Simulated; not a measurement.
The cost of calculations on C5H9BN2

C5H9BN2 (SMILES C#CCN1BNCC1) has 17 atoms, and is taken here as neutral and with spin multiplicity 1. A run at the r²SCAN-D4/def2-SVP level (157 basis functions) finished in 2.1 s, on 4 threads of an Arm Neoverse V1. Every run below took under ten seconds.

Neighbour distances include: C–N 1.44 to 1.45 Å, C–C 1.20 to 1.54 Å, B–N 1.40 Å, N–H 1.00 Å. Single points, computed with an electronic-structure code. Each one ran with 4 threads of an Arm Neoverse V1.

Method     Basis                     Energy (hartree)  Wall time  Notes
r²SCAN-D4  def2-SVP (157 functions)  −329.84455        2.1 s      no search from other starts
HF         STO-3G (49 functions)     −324.13545        0.24 s

No ratio is drawn from the two times, since the runs differ in settings.

The r²SCAN-D4/def2-SVP run was launched with:
    dft run input.yaml --threads 4 --pin off --max-ram 7830MiB --events-out events.jsonl --progress --plain --runs-dir runs

Times are wall-clock times, each measured once on a shared host, where other jobs can slow it. The times of the program are those of a development build of December 2026. Unless noted, its times include a search for a lower state from other starts. Results belong to these settings; their convergence is not shown here.
